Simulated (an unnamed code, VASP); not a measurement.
# What r²SCAN cost for KAsSe3

The system is a crystal of composition KAsSe3. A relaxation of cell and atoms at the r²SCAN+rVV10 level (10 atoms, 4×4×4 k mesh) took 2.7 min in the unnamed code, on 4 threads of an Arm Neoverse V1.

Starting cell: 10 atoms, space group R-3, edges of 8.621 Å, angles of 44.2°, 28.27 Å³ per atom. Relaxation of cell and atoms, run with the unnamed code. Settings: plane waves to 500 eV with PAW; a 4×4×4 k mesh; no spin polarisation. r²SCAN+rVV10 took 2.7 min on 4 threads of an Arm Neoverse V1. Result: relaxed volume 28.19 Å³/atom, gap 0.11 eV.

The cell is the same as at the start above. Single point with forces and stress, computed with VASP 6.6.1. Settings: plane waves to 500 eV with PAW (As, K_sv, Se); a 4×4×4 k mesh; no spin polarisation; PBEsol with 1 MPI rank on an Intel Xeon. Result: no gap, pressure 0.1 GPa, largest force 0.018 eV/Å.

The r²SCAN+rVV10 run was launched with `dft run input.yaml --threads 4 --pin off --max-ram 4608MiB --backend cpu --events-out ev --progress --plain --runs-dir out`.

Times are wall-clock times, each measured once on a shared host, where other jobs can slow it. The unnamed code was a development build of December 2026, and later builds may differ in speed. Gaps are read on the k mesh, which can miss the band edges. Results belong to these settings; their convergence is not shown here.
